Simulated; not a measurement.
# Cu2Se: results and run times by method

The system is a crystal of composition Cu2Se. A run at the r²SCAN level (3 atoms, 6×6×6 k mesh) needed 72 s, on 1 thread of an Arm Neoverse V2.

Cell: 3 atoms, space group Imm2, edges of 4.285 Å, angles of 124.5°, 83.1° and 123.6°, 17.27 Å³ per atom. Single points with forces and stress, run with an electronic-structure code.

| Method | Basis | k mesh | Gap (eV) | Pressure (GPa) | Largest force (eV/Å) | Wall time | Hardware | Notes |
| --- | --- | --- | --- | --- | --- | --- | --- | --- |
| PBE | PAW, 600 eV | 12×15×12 | 0.08 | 0.4 | 0.113 | 2.1 min | 2 threads, Arm Neoverse V2 | no spin polarisation |
| r²SCAN | PAW, 500 eV | 6×6×6 | 0.33 | −2.1 | 0.157 | 72 s | 1 thread, Arm Neoverse V2 | spin-polarised; also populations |

No cost ratio is given, since the runs differ in hardware and settings.

The starting cell is the same as above. Relaxation of cell and atoms, computed with an electronic-structure code. Settings: plane waves to 500 eV with PAW; a 12×12×12 k mesh; no spin polarisation. r²SCAN took 9.8 min on 1 thread of an Arm Neoverse V2. Result: relaxed volume 17.15 Å³/atom, no gap.

The r²SCAN (single point) run was launched with `dft run input.yaml --threads 1 --pin off --max-ram 2560MiB --backend cpu --events-out ev --progress --plain --runs-dir out`.

Each time is the wall time of a single run on a host shared with other jobs, which makes it rough. The times of the program are those of a development build of December 2026. Gaps are read on the k mesh, which can miss the band edges. Some runs may not have reached the lowest state. The results hold for the settings shown, and need not be converged.
